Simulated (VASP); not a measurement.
# Timings for Si12O25: PBE and PBE0

The system is a supercell of composition Si12O25 with a charge of −2 per cell. A run at the PBE0 level (37 atoms, 1×1×1 k mesh) needed 5.2 min in VASP, with 1 MPI rank on an Intel Xeon. Every run below took under ten minutes.

Cell: 37 atoms, edges of 7.454, 7.454 and 10.042 Å, angles of 70.3°, 70.3° and 71.4°, 13.00 Å³ per atom. Single points with forces and stress, run with VASP 6.6.1. Settings: plane waves to 520 eV with PAW (O, Si); a 1×1×1 k mesh; no spin polarisation.
- PBE: 1.9 min with 1 MPI rank on an AMD EPYC (Zen 5); largest force 0.175 eV/Å
- PBE0 (PRECFOCK = Fast; also fields on a grid): 5.2 min with 1 MPI rank on an Intel Xeon; largest force 0.659 eV/Å

No ratio is drawn from the two times, since the runs differ in hardware and settings. The time of PBE0 includes a first step with PBE, which took 89 s.

Each step of the PBE0 run was launched with `mpirun -np 1 vasp_gam > vasp.out`.

Each time is the wall time of a single run on a host shared with other jobs, which makes it rough. The 1×1×1 mesh is coarse, and a denser one would cost more. The results hold for the settings shown, and need not be converged.
